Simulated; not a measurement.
WH6OClF at 2 levels of theory: results, times and hardware

WH6OClF has 10 atoms, and is taken here as neutral and with spin multiplicity 1. A geometry optimisation at the PBE0-D4/def2-SVP level (108 basis functions) finished in 1.9 min, on 2 threads of an AMD EPYC 7R43 (Zen 3). Every run below took under five minutes.

Neighbour distances at the start include: W–Cl 2.40 Å, W–O 1.82 Å, W–H 1.67 to 1.71 Å, F–H 0.95 Å. No bond of normal length joins WH5OCl and HF, which come within 1.87 Å. Geometry optimisation, computed with an electronic-structure code. Settings: def2-SVP (108 functions); core potential. PBE0-D4 took 1.9 min on 2 threads of an AMD EPYC 7R43 (Zen 3). Result: energy −705.36487 hartree, dipole 1.75 D.

Neighbour distances at the start include: W–Cl 2.37 Å, W–O 1.95 Å, W–H 1.69 to 1.73 Å, F–H 0.93 Å. No bond of normal length joins WH5OCl and HF, which come within 2.20 Å. Geometry optimisation, run with an electronic-structure code. Settings: def2-SVP (108 functions); core potential. PBE took 61 s on 2 threads of an Arm Neoverse V2. Result: energy −705.39531 hartree, dipole 3.86 D.

The PBE0-D4 run was launched with:
    dft run input.yaml --threads 2 --pin off --max-ram 3072MiB --backend cpu --events-out ev --progress --plain --runs-dir out

Times are wall-clock times, each measured once on a host shared with other jobs, which makes it rough. The times of the program are those of a development build of December 2026. Unless noted, its times include a search for a lower state from other starts. Results belong to these settings; their convergence is not shown here.
